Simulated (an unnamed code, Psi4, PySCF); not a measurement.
# How long does CCSD(T) take for C2H4I2?

C2H4I2 (SMILES ICCI) has 8 atoms, and is taken here as neutral and with spin multiplicity 1. A run at the CCSD(T)/def2-SVP level (100 basis functions) needed 86 s in the unnamed code, on 1 thread of an Arm Neoverse V1.

Neighbour distances: C–I 2.15 Å, C–C 1.50 Å, C–H 1.09 Å. Single points, computed with the unnamed code. Settings: def2-SVP (100 functions); core potential. Each run used 1 thread of an Arm Neoverse V1.

| Method | Energy (hartree) | Correlation energy (hartree) | HOMO–LUMO gap (eV) | Wall time | Notes |
| --- | --- | --- | --- | --- | --- |
| PBE | −673.82481 | – | 3.96 | 11 s |  |
| SVWN5 | −672.39903 | – | 3.89 | 7.2 s |  |
| r²SCAN | −674.14151 | – | 4.40 | 20 s |  |
| HF | −671.30574 | – | 12.25 | 5.7 s |  |
| HSE06 | −673.88378 | – | 5.26 | 15 s |  |
| PBE0 | −673.89152 | – | 6.03 | 14 s |  |
| ωB97M-V | −673.87426 | – | 10.22 | 2.1 min |  |
| PBE-QIDH | −673.28230 | – | – | 18 s | 10 frozen orbitals |
| MP2 | −671.83266 | −0.52692 | – | 7.2 s | 10 frozen orbitals |
| RPA@PBE | −672.11749 | −0.84332 | – | 23 s | 10 frozen orbitals |
| CCSD(T) | −671.88630 | −0.58057 | – | 86 s | 10 frozen orbitals |

With matching settings and hardware, ωB97M-V took about 6.5 times as long as r²SCAN, PBE-QIDH about as long and RPA@PBE about 1.2 times. No ratio to r²SCAN is drawn for MP2 or CCSD(T), since the runs differ in settings. MP2 gives 91 % of the correlation energy of CCSD(T).

The geometry is the same as above. Single points, computed with Psi4 1.11. Settings: def2-SVP (100 functions); core potential.

| Method | Energy (hartree) | Correlation energy (hartree) | HOMO–LUMO gap (eV) | Hardware | Notes |
| --- | --- | --- | --- | --- | --- |
| PBE | −673.82481 | – | 3.96 | 1 thread, Intel Xeon Platinum 8375C (Ice Lake) |  |
| r²SCAN | −674.14104 | – | 4.40 | 1 thread, Intel Xeon Platinum 8375C (Ice Lake) | also forces |
| HF | −671.30574 | – | 12.25 | 1 thread, AMD EPYC 9R45 (Zen 5) | also forces |
| PBE0 | −673.89152 | – | 6.03 | 1 thread, Intel Xeon Platinum 8375C (Ice Lake) | also forces |
| DSD-PBEP86 | −672.80141 | – | – | 1 thread, Intel Xeon Platinum 8488C (Sapphire Rapids) | 10 frozen orbitals; density fitting for correlation |
| MP2 | −671.83266 | −0.52692 | – | 1 thread, AMD EPYC 9R45 (Zen 5) | 10 frozen orbitals |
| MP3 | −671.86359 | −0.55785 | – | 1 thread, Intel Xeon Platinum 8488C (Sapphire Rapids) | 10 frozen orbitals |
| CCSD | −671.86941 | −0.56367 | – | 1 thread, Intel Xeon Platinum 8488C (Sapphire Rapids) | 10 frozen orbitals |

MP2 gives 93 % of the correlation energy of CCSD.

Another geometry was used too. Neighbour distances: C–I 2.16 to 2.17 Å, C–C 1.50 Å, C–H 1.09 Å. Single points, run with PySCF 2.14.0.

| Method | Basis | Energy (hartree) | Correlation energy (hartree) | HOMO–LUMO gap (eV) | Hardware | Notes |
| --- | --- | --- | --- | --- | --- | --- |
| PBE | def2-SVP (100 functions) | −673.82528 | – | 3.90 | 1 thread, Arm Neoverse V2 | core potential |
| r²SCAN | def2-SVP (100 functions) | −674.14178 | – | 4.33 | 1 thread, Arm Neoverse V2 | core potential |
| HF | def2-SVP (100 functions) | −671.30605 | – | 12.18 | 1 thread, Intel Xeon at 2.5 GHz (Skylake/Cascade Lake) | core potential; also forces |
| PBE0 | def2-SVP (100 functions) | −673.89163 | – | 5.96 | 1 thread, Arm Neoverse V2 | core potential |
| B2PLYP | def2-SVP (100 functions) | −673.30094 | – | – | 1 thread, Arm Neoverse V2 | 10 frozen orbitals; core potential |
| MP2 | STO-3G (68 functions) | −13778.65721 | −0.12772 | – | 1 thread, Intel Xeon at 2.5 GHz (Skylake/Cascade Lake) | 38 frozen orbitals; also forces |
| CCSD(T) | def2-SVP (100 functions) | −671.88693 | −0.58088 | – | 1 thread, Arm Neoverse V2 | 10 frozen orbitals; core potential |

The CCSD(T)/def2-SVP (unnamed code) run was launched with `dft run run.yaml --threads 1 --pin off --max-ram 3480MiB --events-out events.jsonl --progress --plain --runs-dir runs`.

Each time is the wall time of a single run on a shared host, where other jobs can slow it. The unnamed code was a development build of December 2026, and later builds may differ in speed. Unless noted, its times include a search for a lower state from other starts. The results hold for the settings shown, and need not be converged.
